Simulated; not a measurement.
# What PBE and CCSD(T) cost for LiSiH3O2

LiSiH3O2 has 7 atoms, and is taken here as neutral and with spin multiplicity 1. A run at the CCSD(T)/def2-TZVPP level (165 basis functions) took 28 s, on 2 threads of an Arm Neoverse V2. Every run below took under a minute.

Neighbour distances include: Si–O 1.51 to 1.60 Å, Li–O 1.84 Å, Si–H 1.47 Å, O–H 0.96 Å. Single points, computed with an electronic-structure code. Settings: def2-TZVPP (165 functions). Hardware for each run: 2 threads of an Arm Neoverse V2.
- PBE-D4: 4.6 s; energy −449.05825 hartree
- r²SCAN-D4: 3.2 s; energy −449.28424 hartree
- B3LYP-D4: 1.9 s; energy −449.43261 hartree
- PBE0-D4: 1.8 s; energy −449.08426 hartree, HOMO–LUMO gap 1.86 eV
- ωB97M-V: 6.5 s; energy −449.31827 hartree
- CCSD(T) (7 frozen orbitals): 28 s; energy −448.67357 hartree, correlation energy −0.68803 hartree

On like hardware and at like settings, r²SCAN-D4 took about 0.69 times as long as PBE-D4, ωB97M-V about 1.4 times and CCSD(T) about 6.1 times. A ratio under one can come from fewer iterations or a quieter host.

The CCSD(T) run was launched with `dft run in.yaml --threads 2 --pin off --events-out ev --progress --plain --max-ram 4352MiB`.

Each time is the wall time of a single run on a shared host, where other jobs can slow it. The times of the program are those of a development build of December 2026. Unless noted, its times include a search for a lower state from other starts. The results hold for the settings shown, and need not be converged.
